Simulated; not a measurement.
# C5H9NS2: results and run times by method

C5H9NS2 (SMILES C=C(S)CCC(=N)S) has 17 atoms, and is taken here as neutral and with spin multiplicity 1. A run at the r²SCAN-D4/def2-SVP level (165 basis functions) needed 6.9 s, on 2 threads of an Arm Neoverse V1. Every run below took under ten seconds.

Neighbour distances include: C–S 1.76 to 1.77 Å, C–N 1.26 Å, C–C 1.32 to 1.54 Å, S–H 1.33 Å. Single points, run with an electronic-structure code. Hardware for each run: 2 threads of an Arm Neoverse V1.
- r²SCAN-D4 (def2-SVP, 165 functions; no search from other starts): 6.9 s; energy −1046.41735 hartree, HOMO–LUMO gap 4.89 eV
- HF (STO-3G, 57 functions): 0.55 s; energy −1032.28750 hartree

No cost ratio is given, since the runs differ in settings.

The r²SCAN-D4/def2-SVP run was launched with `dft run input.yaml --threads 2 --pin off --max-ram 5220MiB --events-out events.jsonl --progress --plain --runs-dir runs`.

Times are wall-clock times, each measured once on a host shared with other jobs, which makes it rough. The times of the program are those of a development build of December 2026. Unless noted, its times include a search for a lower state from other starts. The results hold for the settings shown, and need not be converged.
